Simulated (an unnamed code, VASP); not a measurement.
# The cost of calculations on LuAs

The system is a crystal of composition LuAs. A relaxation of cell and atoms at the B3LYP level (2 atoms, 4×4×4 k mesh) needed 61 s in the unnamed code, on 2 threads of an Arm Neoverse V1.

Starting cell: 2 atoms, space group Fm-3m, edges of 4.014 Å, angles of 60°, 22.86 Å³ per atom. Relaxations of cell and atoms, run with the unnamed code. Settings: no spin polarisation.

| Method | Basis | k mesh | Relaxed volume (Å³/atom) | Gap (eV) | Wall time | Hardware |
| --- | --- | --- | --- | --- | --- | --- |
| PBE | PAW, 420 eV | 8×8×8 | 23.11 | none | 4.8 s | 2 threads, Arm Neoverse V1 |
| r²SCAN | PAW, 500 eV | 12×12×12 | 22.85 | none | 98 s | 1 thread, Intel Xeon at 2.5 GHz (Skylake/Cascade Lake) |
| B3LYP | PAW, 420 eV | 4×4×4 | 23.86 | none | 61 s | 2 threads, Arm Neoverse V1 |
| HSE06 | PAW, 420 eV | 4×4×4 | 23.10 | none | 45 s | 2 threads, Arm Neoverse V1 |
| PBE0 | PAW, 420 eV | 4×4×4 | 23.07 | none | 46 s | 2 threads, Arm Neoverse V1 |

No ratio to PBE is drawn for the higher levels, since the runs differ in hardware or settings.

The cell is the same as at the start above. Single points, run with VASP 6.6.1. Settings: plane waves to 520 eV with PAW (As, Lu); no spin polarisation.

| Method | k mesh | Gap (eV) | Pressure (GPa) | Notes |
| --- | --- | --- | --- | --- |
| PBEsol | 10×10×10 | none | −2.5 |  |
| r²SCAN | 10×10×10 | none | 0.5 |  |
| HF | 4×4×4 | none | 9.8 | also fields on a grid |
| PBE0 | 6×6×6 | none | 1.3 |  |

The B3LYP run was launched with `dft run input.yaml --threads 2 --pin off --max-ram 5632MiB --backend cpu --events-out ev --progress --plain --runs-dir out`.

Times are wall-clock times, each measured once on a host shared with other jobs, which makes it rough. The unnamed code was a development build of December 2026, and later builds may differ in speed. The 4×4×4 mesh is coarse, and a denser one would cost more. The results hold for the settings shown, and need not be converged.
